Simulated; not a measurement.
# MgSi2H6: results and run times by method

MgSi2H6 has 9 atoms, and is taken here as neutral and with spin multiplicity 3, which need not be its ground state. A run at the PBE0-D4/def2-TZVP level (142 basis functions) took 7.5 s, on 4 threads of an AMD EPYC 7B13 (Zen 3). Every run below took under a minute.

Neighbour distances: Mg–Si 2.59 Å, Si–H 1.49 to 1.50 Å. Single points, computed with an electronic-structure code. Settings: def2-TZVP (142 functions); unrestricted; no search from other starts. Each run used 4 threads of an AMD EPYC 7B13 (Zen 3).

| Method | Energy (hartree) | Wall time | Notes |
| --- | --- | --- | --- |
| PBE-D4 | −782.10733 | 3.8 s | started from an earlier run |
| r²SCAN-D4 | −782.45279 | 19 s | started from an earlier run |
| PBE0-D4 | −782.18137 | 7.5 s |  |

No ratio to PBE-D4 is drawn for r²SCAN-D4 or PBE0-D4, because of different settings or a start from an earlier run.

The PBE0-D4 run was launched with `dft run in.yaml --threads 4 --pin off --events-out ev --progress --plain --max-ram 3916MiB`.

Times are wall-clock times, each measured once on a shared host, where other jobs can slow it. The times of the program are those of a development build of December 2026. The results hold for the settings shown, and need not be converged.
